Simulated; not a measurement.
# What r²SCAN and CCSD(T) cost for C3H11NSi2

C3H11NSi2 (SMILES C=C[SiH](C)N[SiH3]) has 17 atoms, and is taken here as neutral and with spin multiplicity 1. A run at the CCSD(T)/def2-SVP level (147 basis functions) took 63 s, on 2 threads of an Intel Xeon at 2.5 GHz (Skylake/Cascade Lake).

Neighbour distances include: Si–N 1.75 to 1.76 Å, Si–C 1.88 to 1.89 Å, C–C 1.35 Å, Si–H 1.50 to 1.51 Å. Single points, run with an electronic-structure code. Each one ran with 2 threads of an Intel Xeon at 2.5 GHz (Skylake/Cascade Lake).
- MP2 (def2-TZVPP, 362 functions; 14 frozen orbitals): 39 s; energy −753.42567 hartree, correlation energy −0.96592 hartree
- CCSD(T) (def2-SVP, 147 functions; 14 frozen orbitals): 63 s; energy −752.94258 hartree, correlation energy −0.88877 hartree

No ratio is drawn from the two times, since the runs differ in settings.

Another geometry was used too. Neighbour distances include: Si–N 1.73 to 1.74 Å, Si–C 1.88 to 1.90 Å, C–C 1.32 Å, Si–H 1.46 to 1.47 Å. Single point, run with an electronic-structure code. Settings: def2-SVP (147 functions); no search from other starts. r²SCAN-D4 took 7.2 s on 2 threads of an Intel Xeon at 2.5 GHz (Skylake/Cascade Lake). Result: energy −754.23047 hartree, HOMO–LUMO gap 5.05 eV.

The CCSD(T)/def2-SVP run was launched with `dft run input.yaml --threads 2 --pin off --max-ram 5220MiB --events-out events.jsonl --progress --plain --runs-dir runs`.

Each time is the wall time of a single run on a shared host, where other jobs can slow it. The times of the program are those of a development build of December 2026. Unless noted, its times include a search for a lower state from other starts. Results belong to these settings; their convergence is not shown here.
